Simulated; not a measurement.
# How long does PBE0 take for BaO?

The system is a periodic cell of composition BaO. A run at the PBE0 level (64 atoms, 1×1×1 shifted k mesh) took 41 s, on one NVIDIA GB300 GPU and 8 threads of an Arm Neoverse V2. Every run below took under a minute.

Cell: 64 atoms, space group P1, edges of 10.981, 10.981 and 10.651 Å, angles of 90°, 20.07 Å³ per atom. Single points with forces, populations and analysis of states, run with an electronic-structure code. Settings: plane waves to 420 eV with PAW; a 1×1×1 shifted k mesh; no spin polarisation; symmetry off. Each run used one NVIDIA GB300 GPU and 8 threads of an Arm Neoverse V2.
- PBEsol (also stress): 4.6 s; gap 2.20 eV, largest force 0.842 eV/Å
- PBE0: 41 s; gap 4.36 eV, largest force 0.919 eV/Å

No ratio is drawn from the two times, since the runs differ in settings. From PBEsol to PBE0 the gap goes from 2.20 to 4.36 eV. The forces show that the atoms are well away from equilibrium.

Each time is the wall time of a single run on a shared host, where other jobs can slow it. Other jobs may have used the GPU too. The program was a development build of December 2026, and later builds may differ in speed. Gaps are read on the k mesh, which can miss the band edges. Results belong to these settings; their convergence is not shown here.
